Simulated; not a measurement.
# Timings for Si2NH5Cl2: B97M-V and ωB97

Si2NH5Cl2 has 10 atoms, and is taken here with a charge of −1 and with spin multiplicity 2. A run at the ωB97/aug-cc-pVDZ level (176 basis functions) took 75 s, on 4 threads of an Arm Neoverse V1.

Neighbour distances: Si–Cl 2.05 Å, Si–N 1.70 to 1.74 Å, Si–H 1.47 to 1.49 Å, N–H 1.01 Å. Single point with forces, run with an electronic-structure code. Settings: aug-cc-pVDZ (176 functions); unrestricted; density fitting. ωB97 took 75 s on 4 threads of an Arm Neoverse V1. Result: energy −1557.24108 hartree.

Another geometry was used too. Neighbour distances: Si–Cl 2.05 to 2.19 Å, Si–N 1.46 to 1.59 Å, Si–H 1.51 to 1.65 Å, N–H 1.07 Å. The geometry need not be a minimum. Single point with forces, computed with an electronic-structure code. Settings: def2-SVP (111 functions); unrestricted. B97M-V took 69 s on 4 threads of an Arm Neoverse V1. Result: energy −1556.22816 hartree.

The ωB97/aug-cc-pVDZ run was launched with `dft run in.yaml --threads 4 --pin off --events-out ev --progress --plain --max-ram 10444MiB`.

Times are wall-clock times, each measured once on a host shared with other jobs, which makes it rough. The times of the program are those of a development build of December 2026. Unless noted, its times include a search for a lower state from other starts. The results hold for the settings shown, and need not be converged.
